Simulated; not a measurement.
C8H11N: results and run times by method

C8H11N has 20 atoms, and is taken here with a charge of +1 and with spin multiplicity 2. A run at the B3LYP-D4/def2-TZVPP level (433 basis functions) took 16 s, on 8 threads of an Intel Xeon at 2.7 GHz.

Neighbour distances: C–N 1.33 Å, C–C 1.37 to 1.49 Å, N–H 1.01 Å, C–H 1.08 to 1.09 Å. Single points, computed with an electronic-structure code. Settings: def2-TZVPP (433 functions); unrestricted. Each run used 8 threads of an Intel Xeon at 2.7 GHz.

Method     Energy (hartree)  Wall time
LDA        −362.77200        5.6 s
PBE-D4     −365.64998        8.1 s
r²SCAN-D4  −365.90560        13 s
B3LYP-D4   −366.15189        16 s
PBE0-D4    −365.68847        16 s
ωB97M-V    −365.94613        28 s

No ratio to PBE-D4 is drawn for the higher levels, because of searches for a lower state.

The B3LYP-D4 run was launched with:
    dft run input.yaml --threads 8 --pin off --max-ram 22528MiB --backend cpu --events-out ev --progress --plain --runs-dir out

Each time is the wall time of a single run on a host shared with other jobs, which makes it rough. The program was a development build of December 2026, and later builds may differ in speed. Unless noted, its times include a search for a lower state from other starts. Results belong to these settings; their convergence is not shown here.
